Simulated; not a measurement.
# How long does ωB97M-V take for C9H17N2Y?

C9H17N2Y has 29 atoms, and is taken here with a charge of +1 and with spin multiplicity 2. A run at the ωB97M-V/x2c-TZVPPall level (658 basis functions) took 28 s, on one NVIDIA H100 GPU and 11 threads of an AMD EPYC 7R13 (Zen 3). Every run below took under a minute.

Neighbour distances include: Y–N 2.14 to 2.17 Å, Y–C 2.63 to 3.26 Å, C–N 1.43 to 1.44 Å, C–C 1.41 to 1.42 Å. Single points, run with an electronic-structure code. Settings: unrestricted. Each one ran with one NVIDIA H100 GPU and 11 threads of an AMD EPYC 7R13 (Zen 3).
- CAM-B3LYP-D3(BJ)-ATM (def2-mTZVPP, 337 functions; core potential): 6.5 s; energy −500.69275 hartree
- ωB97M-V (x2c-TZVPPall, 658 functions; scalar-relativistic): 28 s; energy −3847.44097 hartree

No cost ratio is given, since the runs differ in settings.

The ωB97M-V/x2c-TZVPPall run was launched with `dft run in.yaml --threads 11 --pin off --events-out ev --progress --plain --max-ram 174080MiB --backend cuda --devices 0, --max-vram 75GiB`.

Times are wall-clock times, each measured once on a host shared with other jobs, which makes it rough. The times of the program are those of a development build of December 2026. Unless noted, its times include a search for a lower state from other starts. Results belong to these settings; their convergence is not shown here.
